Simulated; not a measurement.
# How long does RPA@PBE take for Li4Te2?

Li4Te2 has 6 atoms, and is taken here as neutral and with spin multiplicity 5, which need not be its ground state. A run at the RPA@PBE/def2-TZVP level (156 basis functions) took 8.0 s, on 4 threads of an Arm Neoverse V1, building on an earlier run.

Neighbour distances: Te–Te 3.35 Å, Li–Te 2.61 to 2.88 Å, Li–Li 2.92 to 3.08 Å. Single points, computed with an electronic-structure code. Settings: def2-TZVP (156 functions); unrestricted; no search from other starts; core potential; started from an earlier run. Each run used 4 threads of an Arm Neoverse V1.

| Method | Energy (hartree) | Correlation energy (hartree) | Wall time | Notes |
| --- | --- | --- | --- | --- |
| BLYP-D4 | −566.09826 | – | 4.1 s |  |
| PBE-D4 | −566.11129 | – | 3.6 s |  |
| r²SCAN-D4 | −566.40683 | – | 8.5 s |  |
| HF | −563.91800 | – | 6.5 s |  |
| B3LYP-D4 | −566.41759 | – | 4.6 s |  |
| HSE06-D4 | −566.15559 | – | 5.0 s |  |
| PBE0-D4 | −566.16222 | – | 6.0 s |  |
| MP2 | −564.95548 | −1.03746 | 4.6 s | 8 frozen orbitals |
| RPA@PBE | −565.34642 | −1.47542 | 8.0 s | 8 frozen orbitals |

No ratio to PBE-D4 is drawn for the higher levels, because of a start from an earlier run.

The RPA@PBE run was launched with `dft run in.yaml --threads 4 --pin off --events-out ev --progress --plain --max-ram 3916MiB`.

Each time is the wall time of a single run on a shared host, where other jobs can slow it. The times of the program are those of a development build of December 2026. Results belong to these settings; their convergence is not shown here.
